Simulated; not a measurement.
GeSiN: results and run times by method

GeSiN has 3 atoms, and is taken here with a charge of +1 and with spin multiplicity 5, which need not be its ground state. A run at the CCSDT(Q)/cc-pVTZ level (107 basis functions) took 47 s, on one NVIDIA H100 GPU and 2 threads of an AMD EPYC 7R13 (Zen 3). Every run below took under a minute.

Neighbour distances: Ge–N 1.72 Å, Si–N 1.64 Å. Single points, computed with an electronic-structure code.

Method    Basis                    Energy (hartree)  Correlation energy (hartree)  Wall time  Hardware                                            Notes
LDA       cc-pVTZ (107 functions)  −2416.03125       –                             14 s       1 × NVIDIA H100 + 2 threads, AMD EPYC 7R13 (Zen 3)  unrestricted
PBE       cc-pVTZ (107 functions)  −2420.27121       –                             14 s       1 × NVIDIA H100 + 2 threads, AMD EPYC 7R13 (Zen 3)  unrestricted
r²SCAN    cc-pVTZ (107 functions)  −2420.72928       –                             12 s       1 × NVIDIA H100 + 2 threads, AMD EPYC 7R13 (Zen 3)  unrestricted
HF        cc-pVTZ (107 functions)  −2418.38170       –                             21 s       1 thread, AMD EPYC 7R13 (Zen 3)                     unrestricted
B3LYP     cc-pVTZ (107 functions)  −2420.84631       –                             4.1 s      1 × NVIDIA H100 + 2 threads, AMD EPYC 7R13 (Zen 3)  unrestricted
PBE0      cc-pVTZ (107 functions)  −2420.33900       –                             5.5 s      1 × NVIDIA H100 + 2 threads, AMD EPYC 7R13 (Zen 3)  unrestricted
ωB97M-V   cc-pVTZ (107 functions)  −2420.61050       –                             5.5 s      1 × NVIDIA H100 + 2 threads, AMD EPYC 7R13 (Zen 3)  unrestricted
B2PLYP    cc-pVTZ (107 functions)  −2420.21008       –                             6.5 s      1 × NVIDIA H100 + 2 threads, AMD EPYC 7R13 (Zen 3)  20 frozen orbitals; unrestricted
MP2       cc-pVDZ (59 functions)   −2418.48920       −0.21808                      21 s       1 thread, Arm Neoverse V1                           20 frozen orbitals; restricted open-shell; also forces
RPA@PBE   cc-pVTZ (107 functions)  −2418.85956       −0.56403                      17 s       1 × NVIDIA H100 + 2 threads, AMD EPYC 7R13 (Zen 3)  20 frozen orbitals; unrestricted
CCSD(T)   cc-pVTZ (107 functions)  −2418.69640       −0.33371                      16 s       1 × NVIDIA H100 + 2 threads, AMD EPYC 7R13 (Zen 3)  20 frozen orbitals; unrestricted
CCSDT(Q)  cc-pVTZ (107 functions)  −2418.70200       −0.33931                      47 s       1 × NVIDIA H100 + 2 threads, AMD EPYC 7R13 (Zen 3)  20 frozen orbitals; unrestricted

No ratio to PBE/cc-pVTZ is drawn for the higher levels, because of different hardware or settings or searches for a lower state. Some correlated runs don't start from the lowest Hartree–Fock determinant. ⟨S²⟩ of the unrestricted determinant reaches 6.67, against 6.00 for a pure spin state. CCSDT(Q)/cc-pVTZ lies 5.60 millihartree below CCSD(T)/cc-pVTZ. The T1 diagnostic reaches 0.081, so coupled cluster is less dependable here than usual.

The CCSDT(Q)/cc-pVTZ run was launched with:
    dft run in.yaml --threads 2 --pin off --events-out ev --progress --plain --max-ram 24576MiB --backend cuda --devices 0, --max-vram 18GiB

Times are wall-clock times, each measured once on a shared host, where other jobs can slow it. Other jobs may have used the GPU too. The times of the program are those of a development build of December 2026. Unless noted, its times include a search for a lower state from other starts. The results hold for the settings shown, and need not be converged.
